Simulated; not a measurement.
# What HF and r²SCAN cost for C6H9BO

C6H9BO (SMILES CCBc1ccoc1) has 17 atoms, and is taken here as neutral and with spin multiplicity 1. A run at the r²SCAN-D4/def2-SVP level (157 basis functions) needed 2.0 s, on 4 threads of an Arm Neoverse V1. Every run below took under ten seconds.

Neighbour distances include: C–O 1.34 to 1.35 Å, C–C 1.35 to 1.53 Å, B–C 1.54 to 1.58 Å, C–H 1.07 to 1.10 Å. Single points, run with an electronic-structure code. Hardware for each run: 4 threads of an Arm Neoverse V1.

| Method | Basis | Energy (hartree) | Wall time | Notes |
| --- | --- | --- | --- | --- |
| r²SCAN-D4 | def2-SVP (157 functions) | −333.66142 | 2.0 s | no search from other starts |
| HF | STO-3G (49 functions) | −327.87988 | 0.20 s |  |

No cost ratio is given, since the runs differ in settings.

The r²SCAN-D4/def2-SVP run was launched with `dft run input.yaml --threads 4 --pin off --max-ram 7830MiB --events-out events.jsonl --progress --plain --runs-dir runs`.

Times are wall-clock times, each measured once on a shared host, where other jobs can slow it. The times of the program are those of a development build of December 2026. Unless noted, its times include a search for a lower state from other starts. The results hold for the settings shown, and need not be converged.
